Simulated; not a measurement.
Timings for BSiH2F3: r²SCAN, CCSD(T) and more

BSiH2F3 (SMILES FB[SiH](F)F) has 7 atoms, and is taken here as neutral and with spin multiplicity 1. A run at the CCSD(T)/def2-SVP level (84 basis functions) needed 5.4 s, on 1 thread of an Intel Xeon 6975P-C (Granite Rapids). Every run below took under ten seconds.

Neighbour distances include: Si–F 1.62 Å, B–Si 2.03 Å, B–F 1.32 Å, Si–H 1.49 Å. Single points, computed with an electronic-structure code. Hardware for each run: 1 thread of an Intel Xeon 6975P-C (Granite Rapids).

Method   Basis                       Energy (hartree)  Correlation energy (hartree)  Wall time  Notes
MP2      def2-TZVPP (194 functions)  −614.38204        −0.95584                      3.9 s      9 frozen orbitals
CCSD(T)  def2-SVP (84 functions)     −613.66307        −0.76416                      5.4 s      9 frozen orbitals

No cost ratio is given, since the runs differ in settings.

Another geometry was used too. Neighbour distances include: Si–F 1.61 Å, B–Si 1.97 Å, B–F 1.31 Å, Si–H 1.45 Å. Single point, run with an electronic-structure code. Settings: def2-SVP (84 functions); no search from other starts. r²SCAN-D4 took 1.2 s on 1 thread of an Intel Xeon 6975P-C (Granite Rapids). Result: energy −614.69386 hartree, HOMO–LUMO gap 4.40 eV.

The CCSD(T)/def2-SVP run was launched with:
    dft run input.yaml --threads 1 --pin off --max-ram 2610MiB --events-out events.jsonl --progress --plain --runs-dir runs

Each time is the wall time of a single run on a host shared with other jobs, which makes it rough. The program was a development build of December 2026, and later builds may differ in speed. Unless noted, its times include a search for a lower state from other starts. Results belong to these settings; their convergence is not shown here.
